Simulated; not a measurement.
# GeSiH2OF at 4 levels of theory: results, times and hardware

GeSiH2OF (SMILES F[SiH][O][GeH]) has 6 atoms, and is taken here as neutral and with spin multiplicity 2. A run at the CCSD(T)/def2-SVP level (88 basis functions) needed 32 s, on 2 threads of an Intel Xeon at 2.5 GHz (Skylake/Cascade Lake).

Neighbour distances include: Ge–O 1.81 Å, Si–F 1.63 Å, Si–O 1.65 Å, Ge–H 1.61 Å. Single points, run with an electronic-structure code. Settings: unrestricted. Hardware for each run: 2 threads of an Intel Xeon at 2.5 GHz (Skylake/Cascade Lake).
- PBE0 (def2-TZVPD, 195 functions; also forces): 36 s; energy −2542.34568 hartree, dipole 1.23 D
- MP2 (def2-TZVPP, 180 functions; 16 frozen orbitals): 29 s; energy −2540.73704 hartree, correlation energy −0.80783 hartree
- CCSD(T) (def2-SVP, 88 functions; 16 frozen orbitals): 32 s; energy −2540.01228 hartree, correlation energy −0.68803 hartree

No ratio to PBE0/def2-TZVPD is drawn for MP2/def2-TZVPP or CCSD(T)/def2-SVP, since the runs differ in settings.

Another geometry was used too. Neighbour distances include: Ge–O 1.77 Å, Si–F 1.62 Å, Si–O 1.60 Å, Ge–H 1.68 Å. Single point, run with an electronic-structure code. Settings: def2-SVP (88 functions); unrestricted; no search from other starts. r²SCAN-D4 took 4.8 s on 2 threads of an Intel Xeon at 2.5 GHz (Skylake/Cascade Lake). Result: energy −2542.19941 hartree.

The CCSD(T)/def2-SVP run was launched with `dft run input.yaml --threads 2 --pin off --max-ram 4350MiB --events-out events.jsonl --progress --plain --runs-dir runs`.

Times are wall-clock times, each measured once on a shared host, where other jobs can slow it. The times of the program are those of a development build of December 2026. Unless noted, its times include a search for a lower state from other starts. The results hold for the settings shown, and need not be converged.
